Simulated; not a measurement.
The cost of calculations on GaAlH3O2

GaAlH3O2 has 7 atoms, and is taken here with a charge of +1 and with spin multiplicity 1. A run at the r²SCAN-D4/def2-SVP level (93 basis functions) needed 0.95 s, on 2 threads of an Intel Xeon 6975P-C (Granite Rapids). Every run below took under ten seconds.

Neighbour distances: Ga–O 2.20 Å, Al–O 1.60 Å, Al–H 1.51 Å, O–H 0.96 Å. No bond of normal length joins GaAlHO and H2O, which come within 2.39 Å. Single points, run with an electronic-structure code. Each one ran with 2 threads of an Intel Xeon 6975P-C (Granite Rapids).

Method     Basis                    Energy (hartree)  HOMO–LUMO gap (eV)  Wall time  Notes
r²SCAN-D4  def2-SVP (93 functions)  −2318.78200       4.33                0.95 s     no search from other starts
HF         STO-3G (40 functions)    −2289.09840       –                   0.60 s

No cost ratio is given, since the runs differ in settings.

The r²SCAN-D4/def2-SVP run was launched with:
    dft run input.yaml --threads 2 --pin off --max-ram 4350MiB --events-out events.jsonl --progress --plain --runs-dir runs

Each time is the wall time of a single run on a host shared with other jobs, which makes it rough. The times of the program are those of a development build of December 2026. Unless noted, its times include a search for a lower state from other starts. The results hold for the settings shown, and need not be converged.
